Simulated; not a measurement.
# What PBE and CCSD(T) cost for AlHS

AlHS has 3 atoms, and is taken here as neutral and with spin multiplicity 1. A run at the CCSD(T)/def2-QZVPP level (170 basis functions) finished in 23 s, on 1 thread of an Arm Neoverse N1. Every run below took under a minute.

Neighbour distances: Al–S 2.18 Å, S–H 1.35 Å. Single points, computed with an electronic-structure code.

| Method | Basis | Energy (hartree) | Correlation energy (hartree) | HOMO–LUMO gap (eV) | Wall time | Hardware | Notes |
| --- | --- | --- | --- | --- | --- | --- | --- |
| PBE | 6-31G (28 functions) | −640.85587 | – | 2.78 | 0.36 s | 1 thread, AMD EPYC 7R13 (Zen 3) |  |
| r²SCAN | 6-31G (28 functions) | −641.10547 | – | – | 0.76 s | 1 thread, AMD EPYC 7R13 (Zen 3) |  |
| HF | 6-31G (28 functions) | −639.97286 | – | – | 0.24 s | 1 thread, AMD EPYC 7R13 (Zen 3) | unrestricted |
| B3LYP | 6-31G (28 functions) | −641.20424 | – | – | 0.39 s | 1 thread, AMD EPYC 7R13 (Zen 3) |  |
| PBE0 | 6-31G (28 functions) | −640.90935 | – | 4.41 | 0.36 s | 1 thread, AMD EPYC 7R13 (Zen 3) |  |
| ωB97M-V | 6-31G (28 functions) | −641.12978 | – | 8.08 | 1.4 s | 1 thread, AMD EPYC 7R13 (Zen 3) |  |
| B2PLYP | 6-31G (28 functions) | −640.86915 | – | – | 0.52 s | 1 thread, AMD EPYC 7R13 (Zen 3) | 10 frozen orbitals |
| RPA@PBE | 6-31G (28 functions) | −640.12389 | −0.16419 | – | 0.51 s | 1 thread, AMD EPYC 7R13 (Zen 3) | 10 frozen orbitals |
| CCSD(T) | 6-31G (28 functions) | −640.07628 | −0.10342 | – | 0.24 s | 1 thread, AMD EPYC 7R13 (Zen 3) | 10 frozen orbitals |
| CCSD(T) | def2-QZVPP (170 functions) | −640.38425 | −0.29409 | – | 23 s | 1 thread, Arm Neoverse N1 | 10 frozen orbitals |
| BCCD(T) | 6-31G (28 functions) | −640.07632 | −0.10345 | – | 0.31 s | 1 thread, AMD EPYC 7R13 (Zen 3) | 10 frozen orbitals |
| CCSDT(Q) | 6-31G (28 functions) | −640.07679 | −0.10392 | – | 0.70 s | 1 thread, AMD EPYC 7R13 (Zen 3) | 10 frozen orbitals |
| CCSDTQ | 6-31G (28 functions) | −640.07680 | −0.10393 | – | 7.5 s | 1 thread, AMD EPYC 7R13 (Zen 3) | 10 frozen orbitals |
| full CI | 6-31G (28 functions) | −640.07680 | – | – | 4.2 s | 1 × NVIDIA H100 + 2 threads, AMD EPYC 7R13 (Zen 3) | 10 frozen orbitals |

At the same numerical settings on the same kind of machine, CCSDTQ/6-31G took about 5.4 times as long as ωB97M-V/6-31G. No ratio to ωB97M-V/6-31G is drawn for the other higher levels, because of different hardware or settings or a very short run. CCSDTQ/6-31G lies 0.52 millihartree below CCSD(T)/6-31G.

The CCSD(T)/def2-QZVPP run was launched with `dft run in.yaml --threads 1 --pin off --events-out ev --progress --plain --max-ram 2393MiB`.

Each time is the wall time of a single run on a host shared with other jobs, which makes it rough. Other jobs may have used the GPU too. The program was a development build of December 2026, and later builds may differ in speed. Unless noted, its times include a search for a lower state from other starts. Results belong to these settings; their convergence is not shown here.
